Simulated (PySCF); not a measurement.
C7H8O2 at 3 levels of theory: results, times and hardware

C7H8O2 (SMILES C#CC(C)=COC(C)=O) has 17 atoms, and is taken here as neutral and with spin multiplicity 1. A TDDFT calculation at the PBE0/def2-SVPD level (250 basis functions) took 48 s in PySCF, on 1 thread of an Arm Neoverse V1. Every run below took under five minutes.

Neighbour distances: C–O 1.20 to 1.38 Å, C–C 1.20 to 1.50 Å, C–H 1.05 to 1.09 Å. TDDFT calculations with polarisability, run with PySCF 2.14.0 (with in-house routines). Settings: def2-SVPD (250 functions); density fitting. Each run used 1 thread of an Arm Neoverse V1.

Method   Lowest singlet excitation (eV)  HOMO–LUMO gap (eV)  Wall time  Notes
LC-ωPBE  5.67                            10.50               66 s       3 singlets and 2 triplets
PBE0     5.24                            5.77                48 s       6 singlets and 2 triplets
WP04     4.95                            4.81                40 s       3 singlets and 2 triplets

No ratio to LC-ωPBE is drawn for PBE0, since the runs differ in settings.

Times are wall-clock times, each measured once on a shared host, where other jobs can slow it. The results hold for the settings shown, and need not be converged.
